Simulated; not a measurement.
What r²SCAN and CCSD(T) cost for C3H2Ga

C3H2Ga (SMILES [CH2]C#[C][Ga]) has 6 atoms, and is taken here as neutral and with spin multiplicity 2. A run at the CCSD(T)/def2-SVP level (84 basis functions) took 25 s, on 2 threads of an Intel Xeon at 2.5 GHz (Skylake/Cascade Lake). Every run below took under a minute.

Neighbour distances: Ga–C 2.02 Å, C–C 1.26 to 1.36 Å, C–H 1.09 Å. Single points, computed with an electronic-structure code. Settings: unrestricted. Hardware for each run: 2 threads of an Intel Xeon at 2.5 GHz (Skylake/Cascade Lake).

Method   Basis                       Energy (hartree)  Correlation energy (hartree)  Dipole (D)  Wall time  Notes
PBE0     def2-TZVPD (183 functions)  −2039.90928       –                             0.55        18 s       also forces
MP2      def2-TZVPP (169 functions)  −2038.58661       −0.60827                      –           29 s       12 frozen orbitals
CCSD(T)  def2-SVP (84 functions)     −2038.18449       −0.58360                      –           25 s       12 frozen orbitals

No ratio to PBE0/def2-TZVPD is drawn for MP2/def2-TZVPP or CCSD(T)/def2-SVP, since the runs differ in settings. ⟨S²⟩ of the unrestricted determinant reaches 1.03, against 0.75 for a pure spin state.

Another geometry was used too. Neighbour distances: Ga–C 2.08 Å, C–C 1.25 to 1.35 Å, C–H 1.08 Å. Single point, computed with an electronic-structure code. Settings: def2-SVP (84 functions); unrestricted; no search from other starts. r²SCAN-D4 took 4.2 s on 2 threads of an Intel Xeon at 2.5 GHz (Skylake/Cascade Lake). Result: energy −2039.85314 hartree.

The CCSD(T)/def2-SVP run was launched with:
    dft run input.yaml --threads 2 --pin off --max-ram 4350MiB --events-out events.jsonl --progress --plain --runs-dir runs

Times are wall-clock times, each measured once on a host shared with other jobs, which makes it rough. The program was a development build of December 2026, and later builds may differ in speed. Unless noted, its times include a search for a lower state from other starts. The results hold for the settings shown, and need not be converged.
